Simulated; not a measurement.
# What revPBE and r²SCAN cost for CH3GaO2

CH3GaO2 (SMILES O=[C](O)[GaH2]) has 7 atoms, and is taken here as neutral and with spin multiplicity 3, which need not be its ground state. A run at the r²SCAN/def2-TZVP level (159 basis functions) finished in 36 s, on 2 threads of an Intel Xeon Platinum 8175M (Skylake).

Neighbour distances: Ga–C 2.01 Å, C–O 1.21 to 1.34 Å, Ga–H 1.56 Å, O–H 0.97 Å. Single points, run with an electronic-structure code. Each one ran with 2 threads of an Intel Xeon Platinum 8175M (Skylake).

| Method | Basis | Energy (hartree) | Dipole (D) | Wall time | Notes |
| --- | --- | --- | --- | --- | --- |
| revPBE-D3(BJ)-ATM | ANO-RCC-VTZP (175 functions) | −2134.15263 | 3.14 | 7.4 min | unrestricted; also forces |
| r²SCAN | def2-TZVP (159 functions) | −2115.02140 | – | 36 s | restricted open-shell |

No cost ratio is given, since the runs differ in settings.

The r²SCAN/def2-TZVP run was launched with `dft run in.yaml --threads 2 --pin off --events-out ev --progress --plain --max-ram 4352MiB`.

Each time is the wall time of a single run on a host shared with other jobs, which makes it rough. The program was a development build of December 2026, and later builds may differ in speed. Unless noted, its times include a search for a lower state from other starts. Results belong to these settings; their convergence is not shown here.
